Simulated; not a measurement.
The cost of calculations on Si3H6F

Si3H6F (SMILES F[SiH+][SiH2][SiH3]) has 10 atoms, and is taken here with a charge of +1 and with spin multiplicity 1. A run at the CCSD(T)/def2-SVP level (98 basis functions) took 7.2 s, on 2 threads of an AMD EPYC 7R43 (Zen 3).

Neighbour distances: Si–Si 2.32 to 2.39 Å, Si–F 1.59 Å, Si–H 1.49 Å. Single points, computed with an electronic-structure code. Each one ran with 2 threads of an AMD EPYC 7R43 (Zen 3).

Method   Basis                       Energy (hartree)  Correlation energy (hartree)  Wall time  Notes
MP2      def2-TZVPP (241 functions)  −970.16397        −0.59398                      7.2 s      16 frozen orbitals
CCSD(T)  def2-SVP (98 functions)     −969.65796        −0.53587                      7.2 s      16 frozen orbitals

No ratio is drawn from the two times, since the runs differ in settings.

Another geometry was used too. Neighbour distances: Si–Si 2.36 to 2.40 Å, Si–F 1.59 Å, Si–H 1.46 to 1.48 Å. Single point, computed with an electronic-structure code. Settings: def2-SVP (98 functions); no search from other starts. r²SCAN-D4 took 3.3 s on 2 threads of an AMD EPYC 7R43 (Zen 3). Result: energy −971.16108 hartree, HOMO–LUMO gap 3.54 eV.

The CCSD(T)/def2-SVP run was launched with:
    dft run input.yaml --threads 2 --pin off --max-ram 4350MiB --events-out events.jsonl --progress --plain --runs-dir runs

Each time is the wall time of a single run on a host shared with other jobs, which makes it rough. The times of the program are those of a development build of December 2026. Unless noted, its times include a search for a lower state from other starts. Results belong to these settings; their convergence is not shown here.
